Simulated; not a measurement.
# C4H10B2Si at 2 levels of theory: results, times and hardware

C4H10B2Si (SMILES BB(C=C=C)[SiH2]C) has 17 atoms, and is taken here as neutral and with spin multiplicity 1. A geometry optimisation at the B3LYP/6-31G* level (129 basis functions) took 3.0 min, on 2 threads of an Arm Neoverse V1. Every run below took under five minutes.

Neighbour distances at the start include: Si–C 1.84 Å, B–Si 1.97 Å, C–C 1.26 to 1.34 Å, B–C 1.58 Å. Geometry optimisations, computed with an electronic-structure code.

| Method | Basis | Energy (hartree) | Dipole (D) | Wall time | Hardware | Notes |
| --- | --- | --- | --- | --- | --- | --- |
| PBE-D4 | STO-3G (49 functions) | −491.22291 | 1.82 | 98 s | 1 thread, Intel Xeon 6975P-C (Granite Rapids) | unrestricted |
| B3LYP | 6-31G* (129 functions) | −497.55169 | 2.28 | 3.0 min | 2 threads, Arm Neoverse V1 |  |

No cost ratio is given, since the runs differ in hardware and settings.

The B3LYP/6-31G* run was launched with `dft run input.yaml --threads 2 --pin off --max-ram 3072MiB --backend cpu --events-out ev --progress --plain --runs-dir out`.

Each time is the wall time of a single run on a host shared with other jobs, which makes it rough. The program was a development build of December 2026, and later builds may differ in speed. Unless noted, its times include a search for a lower state from other starts. Results belong to these settings; their convergence is not shown here.
